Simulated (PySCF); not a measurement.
# The cost of calculations on C8H12

C8H12 (SMILES C=CC=CC(=C)CC) has 20 atoms, and is taken here as neutral and with spin multiplicity 1. An NMR calculation at the PBE0/pcSseg-1 level (196 basis functions) took 42 s in PySCF, on 1 thread of an Arm Neoverse V1. Every run below took under a minute.

Neighbour distances: C–C 1.33 to 1.53 Å, C–H 1.08 to 1.09 Å. NMR calculations, run with PySCF 2.14.0 (with in-house routines). Settings: pcSseg-1 (196 functions); density fitting. Hardware for each run: 1 thread of an Arm Neoverse V1.
- KT3: 35 s; mean C shielding 83.4 ppm, mean H shielding 27.77 ppm, HOMO–LUMO gap 3.15 eV
- PBE0 (also field gradients and a triplet excitation): 42 s; mean C shielding 76.9 ppm, mean H shielding 27.56 ppm, HOMO–LUMO gap 4.85 eV

No cost ratio is given, since the runs differ in settings.

Times are wall-clock times, each measured once on a shared host, where other jobs can slow it. Results belong to these settings; their convergence is not shown here.
